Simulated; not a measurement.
# C3H3F2NO: results and run times by method

C3H3F2NO (SMILES COC(F)(F)C#N) has 10 atoms, and is taken here as neutral and with spin multiplicity 1. A run at the r²SCAN-D4/def2-SVP level (113 basis functions) finished in 2.0 s, on 2 threads of an Intel Xeon at 2.7 GHz.

Neighbour distances include: C–F 1.37 Å, C–O 1.34 to 1.43 Å, C–N 1.14 Å, C–C 1.48 Å. Single points, run with an electronic-structure code. Hardware for each run: 2 threads of an Intel Xeon at 2.7 GHz.

| Method | Basis | Energy (hartree) | Wall time | Notes |
| --- | --- | --- | --- | --- |
| r²SCAN-D4 | def2-SVP (113 functions) | −445.18890 | 2.0 s | no search from other starts |
| HF | STO-3G (38 functions) | −437.58769 | 0.29 s |  |

No cost ratio is given, since the runs differ in settings.

The r²SCAN-D4/def2-SVP run was launched with `dft run input.yaml --threads 2 --pin off --max-ram 4350MiB --events-out events.jsonl --progress --plain --runs-dir runs`.

Times are wall-clock times, each measured once on a host shared with other jobs, which makes it rough. The program was a development build of December 2026, and later builds may differ in speed. Unless noted, its times include a search for a lower state from other starts. Results belong to these settings; their convergence is not shown here.
